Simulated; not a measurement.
The cost of calculations on Ga3

Ga3 has 3 atoms, and is taken here as neutral and with spin multiplicity 4, which need not be its ground state. A run at the CCSDT(Q)/cc-pVTZ level (129 basis functions) took 32 s, on one NVIDIA H100 GPU and 2 threads of an AMD EPYC 7R13 (Zen 3).

Neighbour distances: Ga–Ga 2.57 Å. Single points, run with an electronic-structure code. Settings: cc-pVTZ (129 functions); unrestricted.

Method    Energy (hartree)  Correlation energy (hartree)  Wall time  Hardware                                            Notes
PBE       −5773.78170       –                             22 s       1 × NVIDIA H100 + 2 threads, AMD EPYC 7R13 (Zen 3)
r²SCAN    −5774.60929       –                             20 s       1 × NVIDIA H100 + 2 threads, AMD EPYC 7R13 (Zen 3)
HF        −5769.84442       –                             28 s       1 thread, AMD EPYC 7R13 (Zen 3)
B3LYP     −5774.79939       –                             8.0 s      1 × NVIDIA H100 + 2 threads, AMD EPYC 7R13 (Zen 3)
PBE0      −5773.89040       –                             7.0 s      1 × NVIDIA H100 + 2 threads, AMD EPYC 7R13 (Zen 3)
ωB97M-V   −5774.33137       –                             8.5 s      1 × NVIDIA H100 + 2 threads, AMD EPYC 7R13 (Zen 3)
PBE-QIDH  −5772.69085       –                             8.0 s      1 × NVIDIA H100 + 2 threads, AMD EPYC 7R13 (Zen 3)  42 frozen orbitals
RPA@PBE   −5770.10845       −0.32218                      9.0 s      1 × NVIDIA H100 + 2 threads, AMD EPYC 7R13 (Zen 3)  42 frozen orbitals
CCSD(T)   −5770.03676       −0.19234                      32 s       1 × NVIDIA H100 + 2 threads, AMD EPYC 7R13 (Zen 3)  42 frozen orbitals
CCSDT(Q)  −5770.03979       −0.19536                      32 s       1 × NVIDIA H100 + 2 threads, AMD EPYC 7R13 (Zen 3)  42 frozen orbitals

No ratio to PBE is drawn for the higher levels, because of searches for a lower state. CCSDT(Q) lies 3.03 millihartree below CCSD(T).

Another geometry was used too. Neighbour distances: Ga–Ga 2.58 Å. Single points, run with an electronic-structure code. Settings: def2-TZVP (144 functions); unrestricted; no search from other starts; started from an earlier run. Each one ran with 2 threads of an Intel Xeon Platinum 8375C (Ice Lake).

Method  Energy (hartree)  Correlation energy (hartree)  Wall time  Notes
PBE-D4  −5773.68353       –                             2.8 s
MP2     −5770.32857       −0.59744                      8.5 s      27 frozen orbitals

No cost ratio is given, because of a start from an earlier run.

The CCSDT(Q)/cc-pVTZ run was launched with:
    dft run in.yaml --threads 2 --pin off --events-out ev --progress --plain --max-ram 24576MiB --backend cuda --devices 0, --max-vram 18GiB

Each time is the wall time of a single run on a shared host, where other jobs can slow it. Other jobs may have used the GPU too. The program was a development build of December 2026, and later builds may differ in speed. Unless noted, its times include a search for a lower state from other starts. The results hold for the settings shown, and need not be converged.
